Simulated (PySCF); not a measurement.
# The cost of calculations on C5H21NO5Si

C5H21NO5Si (SMILES C=CC=CC[SiH2]N.O.O.O.O.O) has 33 atoms, and is taken here as neutral and with spin multiplicity 1. An NMR calculation at the PBE0/pcSseg-1 level (316 basis functions) finished in 2.8 min in PySCF, on 1 thread of an Intel Xeon Platinum 8488C (Sapphire Rapids). Every run below took under five minutes.

Neighbour distances include: Si–N 1.73 Å, Si–C 1.92 Å, C–C 1.33 to 1.48 Å, Si–H 1.47 Å. No bond of normal length joins its 6 pieces, which come within 1.70 Å. NMR calculation with field gradients, computed with PySCF 2.14.0 (with in-house routines). Settings: pcSseg-1 (316 functions); density fitting. PBE0 took 2.8 min on 1 thread of an Intel Xeon Platinum 8488C (Sapphire Rapids). Result: mean C shielding 71.2 ppm, mean H shielding 27.42 ppm, HOMO–LUMO gap 5.66 eV.

The geometry is the same as above. TDDFT calculation with polarisability, computed with PySCF 2.14.0 (with in-house routines). Settings: 6-31G* (214 functions); density fitting; continuum solvent, tetrahydrofuran. LDA (1 singlet) took 41 s on 1 thread of an Intel Xeon Platinum 8488C (Sapphire Rapids). Result: lowest singlet excitation 4.43 eV, HOMO–LUMO gap 3.77 eV.

Times are wall-clock times, each measured once on a shared host, where other jobs can slow it. The results hold for the settings shown, and need not be converged.
